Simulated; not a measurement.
# W23CuS48 at 3 levels of theory: results, times and hardware

The system is a supercell of composition W23CuS48 with a charge of −2 per cell. A run at the HSE06 level (72 atoms, 1×1×1 shifted k mesh) finished in 2.0 min, on one NVIDIA H100 GPU and 4 threads of an AMD EPYC 7R13 (Zen 3), building on an earlier run. Every run below took under five minutes.

Cell: 72 atoms, edges of 10.833, 10.833 and 12.165 Å, angles of 90°, 90° and 120°, 17.17 Å³ per atom. Single points with forces, computed with an electronic-structure code. Settings: spin-polarised; total moment held. Hardware for each run: one NVIDIA H100 GPU and 4 threads of an AMD EPYC 7R13 (Zen 3).
- PBE (plane waves to 420 eV with PAW (an earlier set); 2×2×2 shifted mesh; started from an earlier run; also populations, field gradients and analysis of states): 27 s; gap 0.14 eV, largest force 0.134 eV/Å, net moment 1.00 μB
- r²SCAN (plane waves to 500 eV with PAW (an earlier set); 2×2×2 shifted mesh): 26 s; gap 0.23 eV, largest force 0.301 eV/Å, net moment 1.00 μB
- HSE06 (plane waves to 420 eV with PAW (an earlier set); 1×1×1 shifted mesh; started from an earlier run; also populations, field gradients and analysis of states): 2.0 min; largest force 0.540 eV/Å

No ratio to PBE is drawn for r²SCAN or HSE06, since the runs differ in settings. At one k point in this cell, the results of HSE06 may be off.

Times are wall-clock times, each measured once on a host shared with other jobs, which makes it rough. Other jobs may have used the GPU too. The times of the program are those of a development build of December 2026. With spin, its times can include a search for a lower state. Gaps lie between the cell's highest filled and lowest empty level on the k mesh. Some runs may not have reached the lowest state. The results hold for the settings shown, and need not be converged.
